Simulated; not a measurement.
# Timings for NbN: PBE, CCSDT(Q) and more

NbN has 2 atoms, and is taken here as neutral and with spin multiplicity 3, which need not be its ground state. A run at the CCSDT(Q)/def2-SVP level (45 basis functions) finished in 1.9 min, on 1 thread of an Intel Xeon at 2.5 GHz. Every run below took under five minutes.

Neighbour distances: Nb–N 1.64 Å. Single points, run with an electronic-structure code. Settings: core potential. Each run used 1 thread of an Intel Xeon at 2.5 GHz.

| Method | Basis | Energy (hartree) | Correlation energy (hartree) | Wall time | Notes |
| --- | --- | --- | --- | --- | --- |
| PBE | def2-SVP (45 functions) | −111.54522 | – | 14 s | unrestricted |
| r²SCAN | def2-SVP (45 functions) | −111.57811 | – | 21 s | unrestricted |
| HF | def2-SVP (45 functions) | −110.68734 | – | 10 s | unrestricted |
| HSE06 | def2-SVP (45 functions) | −111.49757 | – | 13 s | unrestricted |
| PBE0 | def2-SVP (45 functions) | −111.50059 | – | 8.0 s | unrestricted |
| ωB97M-V | def2-SVP (45 functions) | −111.46034 | – | 24 s | unrestricted |
| B2PLYP | def2-SVP (45 functions) | −111.36488 | – | 11 s | 5 frozen orbitals; unrestricted |
| MP2 | def2-mTZVP (52 functions) | −111.01244 | −0.26142 | 22 s | 5 frozen orbitals; unrestricted |
| RPA@PBE | def2-SVP (45 functions) | −111.09442 | −0.43998 | 13 s | 5 frozen orbitals; unrestricted |
| SC-NEVPT2(2,8) | def2-SVP (45 functions) | −110.99234 | – | 39 s | frozen core; restricted open-shell |
| CCSD(T) | def2-SVP (45 functions) | −110.98265 | −0.30917 | 58 s | 5 frozen orbitals; restricted open-shell |
| CCSDT(Q) | def2-SVP (45 functions) | −110.98736 | −0.30002 | 1.9 min | 5 frozen orbitals; unrestricted |

No ratio to PBE/def2-SVP is drawn for the higher levels, because of different settings or searches for a lower state. ⟨S²⟩ of the unrestricted determinant reaches 2.53, against 2.00 for a pure spin state. The T1 diagnostic reaches 0.079, so coupled cluster is less dependable here than usual. A busy host probably lengthened the runs of HF/def2-SVP, MP2/def2-mTZVP and CCSD(T)/def2-SVP.

The CCSDT(Q)/def2-SVP run was launched with `dft run in.yaml --threads 1 --pin off --events-out ev --progress --plain --max-ram 2393MiB`.

Times are wall-clock times, each measured once on a host shared with other jobs, which makes it rough. The times of the program are those of a development build of December 2026. Unless noted, its times include a search for a lower state from other starts. The results hold for the settings shown, and need not be converged.
